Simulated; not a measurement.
# C2H10B2Si at 2 levels of theory: results, times and hardware

C2H10B2Si (SMILES BCC(B)[SiH3]) has 15 atoms, and is taken here as neutral and with spin multiplicity 1. A run at the r²SCAN-D4/def2-SVP level (124 basis functions) finished in 4.5 s, on 2 threads of an Intel Xeon at 2.5 GHz (Skylake/Cascade Lake).

Neighbour distances include: Si–C 1.93 Å, C–C 1.55 Å, B–C 1.54 to 1.56 Å, Si–H 1.46 to 1.47 Å. Single points, computed with an electronic-structure code. Each run used 2 threads of an Intel Xeon at 2.5 GHz (Skylake/Cascade Lake).

| Method | Basis | Energy (hartree) | Wall time | Notes |
| --- | --- | --- | --- | --- |
| r²SCAN-D4 | def2-SVP (124 functions) | −421.05431 | 4.5 s | no search from other starts |
| HF | STO-3G (39 functions) | −414.96208 | 0.71 s |  |

No ratio is drawn from the two times, since the runs differ in settings.

The r²SCAN-D4/def2-SVP run was launched with `dft run input.yaml --threads 2 --pin off --max-ram 4350MiB --events-out events.jsonl --progress --plain --runs-dir runs`.

Each time is the wall time of a single run on a shared host, where other jobs can slow it. The times of the program are those of a development build of December 2026. Unless noted, its times include a search for a lower state from other starts. The results hold for the settings shown, and need not be converged.
